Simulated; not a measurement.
The cost of calculations on Si6N8

Si6N8 has 14 atoms, and is taken here as neutral and with spin multiplicity 1. A run at the RPA@PBE/def2-SVP level (220 basis functions) needed 33 s, on 4 threads of an Arm Neoverse V2, building on an earlier run. Every run below took under a minute.

Neighbour distances: Si–Si 2.71 Å, Si–N 1.60 to 1.83 Å, N–N 1.51 Å. Single points, run with an electronic-structure code. Settings: no search from other starts. Hardware for each run: 4 threads of an Arm Neoverse V2.

Method    Basis                     Energy (hartree)  Correlation energy (hartree)  HOMO–LUMO gap (eV)  Dipole (D)  Wall time  Notes
PBE-D4    def2-SVP (220 functions)  −2172.61893       –                             0.06                –           5.5 s      started from an earlier run
r²SCAN    def2-SVP (220 functions)  −2173.54224       –                             –                   8.78        16 s       density fitting; also forces
HF        6-31G (150 functions)     −2168.16110       –                             3.32                –           3.3 s
B3LYP-D4  6-31G (150 functions)     −2174.34835       –                             0.57                –           8.0 s
PBE0-D4   def2-SVP (220 functions)  −2172.67542       –                             0.64                –           9.0 s      started from an earlier run
MP2       def2-SVP (220 functions)  −2169.82344       −1.92026                      –                   –           29 s       38 frozen orbitals; started from an earlier run
RPA@PBE   def2-SVP (220 functions)  −2170.62627       −2.90803                      –                   –           33 s       38 frozen orbitals; started from an earlier run

On like hardware and at like settings, B3LYP-D4/6-31G took about 2.5 times as long as HF/6-31G. No ratio to HF/6-31G is drawn for PBE0-D4/def2-SVP, MP2/def2-SVP or RPA@PBE/def2-SVP, since the runs differ in settings.

The RPA@PBE/def2-SVP run was launched with:
    dft run in.yaml --threads 4 --pin off --events-out ev --progress --plain --max-ram 6963MiB

Times are wall-clock times, each measured once on a shared host, where other jobs can slow it. The times of the program are those of a development build of December 2026. Results belong to these settings; their convergence is not shown here.
